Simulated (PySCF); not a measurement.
# What ωB97X and PBE0 cost for SiH2Cl3

SiH2Cl3 (SMILES Cl[SiH2-](Cl)Cl) has 6 atoms, and is taken here with a charge of −1 and with spin multiplicity 1. An NMR calculation at the PBE0/pcSseg-1 level (106 basis functions) took 3.7 s in PySCF, on 1 thread of an Arm Neoverse V2.

Neighbour distances: Si–Cl 2.22 to 2.24 Å, Si–H 1.49 Å. NMR calculation, computed with PySCF 2.14.0 (with in-house routines). Settings: pcSseg-1 (106 functions); density fitting. PBE0 took 3.7 s on 1 thread of an Arm Neoverse V2. Result: mean H shielding 24.22 ppm, HOMO–LUMO gap 8.06 eV.

The geometry is the same as above. Single point, run with PySCF 2.14.0 (with in-house routines). Settings: ma-def2-TZVP (176 functions); density fitting; continuum solvent, dichloromethane. ωB97X-D3(BJ) took 3.8 s on 1 thread of an Arm Neoverse V2. Result: energy −1671.66338 hartree, HOMO–LUMO gap 11.21 eV.

Times are wall-clock times, each measured once on a host shared with other jobs, which makes it rough. The results hold for the settings shown, and need not be converged.
